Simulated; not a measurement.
How long does HSE06 take for AgSi31?

The system is a supercell of composition AgSi31 with a charge of +1 per cell. A run at the HSE06 level (32 atoms, 1×1×1 shifted k mesh) took 23 s, on one NVIDIA H100 GPU and 2 threads of an AMD EPYC 7R13 (Zen 3), building on an earlier run.

Cell: 32 atoms, edges of 9.474 Å, angles of 109.5°, 20.46 Å³ per atom. Single points with forces, run with an electronic-structure code. Settings: a 1×1×1 shifted k mesh; no spin polarisation. Each run used one NVIDIA H100 GPU and 2 threads of an AMD EPYC 7R13 (Zen 3).

Method  Basis                         Gap (eV)  Largest force (eV/Å)  Wall time  Notes
PBE     PAW (an earlier set), 550 eV  0.28      0.015                 9.4 s
r²SCAN  PAW (an earlier set), 500 eV  0.34      0.029                 14 s
HSE06   PAW (an earlier set), 420 eV  –         0.126                 23 s       started from an earlier run; also populations and analysis of states

No ratio to PBE is drawn for r²SCAN or HSE06, since the runs differ in settings. At one k point in this cell, the results of HSE06 may be off.

Another structure of this composition, at the start: 32 atoms, edges of 9.429 Å, angles of 109.5°, 20.16 Å³ per atom. Relaxation of the atoms, run with an electronic-structure code. Further output: fields on a grid. Settings: plane waves to 500 eV with PAW; a 2×2×2 shifted k mesh; no spin polarisation. r²SCAN took 2.0 min on 8 threads of an AMD EPYC (Zen 3). Result: no gap.

The r²SCAN (relaxation) run was launched with:
    dft run input.yaml --threads 8 --pin off --max-ram 20480MiB --backend cpu --events-out ev --progress --plain --runs-dir out

Times are wall-clock times, each measured once on a shared host, where other jobs can slow it. Other jobs may have used the GPU too. The times of the program are those of a development build of December 2026. Gaps lie between the cell's highest filled and lowest empty level on the k mesh. The 1×1×1 mesh is coarse, and a denser one would cost more. Results belong to these settings; their convergence is not shown here.
